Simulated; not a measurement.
# CeTe at 3 levels of theory: results, times and hardware

The system is a crystal of composition CeTe. A run at the r²SCAN+U level (2 atoms, 7×7×7 k mesh) finished in 40 s, on 2 threads of an Arm Neoverse V2. Every run below took under five minutes.

Cell: 2 atoms, space group R-3m, edges of 5.515 Å, angles of 34.3°, 23.73 Å³ per atom. Single points with forces and stress, computed with an electronic-structure code. Settings: a 7×7×7 k mesh.

| Method | Basis | Gap (eV) | Pressure (GPa) | Net moment (μB) | Wall time | Hardware | Notes |
| --- | --- | --- | --- | --- | --- | --- | --- |
| LDA+U | PAW, 420 eV | none | 15.7 | 1.00 | 3.1 min | 2 threads, Arm Neoverse V1 | U = 7 eV on Ce; spin-polarised; total moment held |
| PBE+U | PAW, 420 eV | none | 16.5 | – | 7.4 s | 2 threads, Arm Neoverse V1 | U = 7 eV on Ce; no spin polarisation; also fields on a grid |
| r²SCAN+U | PAW, 500 eV | none | 20.7 | 1.06 | 40 s | 2 threads, Arm Neoverse V2 | U = 2.5 eV on Ce; spin-polarised; also populations |

No ratio to PBE+U is drawn for r²SCAN+U, since the runs differ in hardware and settings.

The r²SCAN+U run was launched with `dft run input.yaml --threads 2 --pin off --max-ram 3072MiB --backend cpu --events-out ev --progress --plain --runs-dir out`.

Times are wall-clock times, each measured once on a host shared with other jobs, which makes it rough. The times of the program are those of a development build of December 2026. With spin, its times can include a search for a lower state. Some runs may not have reached the lowest state. Results belong to these settings; their convergence is not shown here.
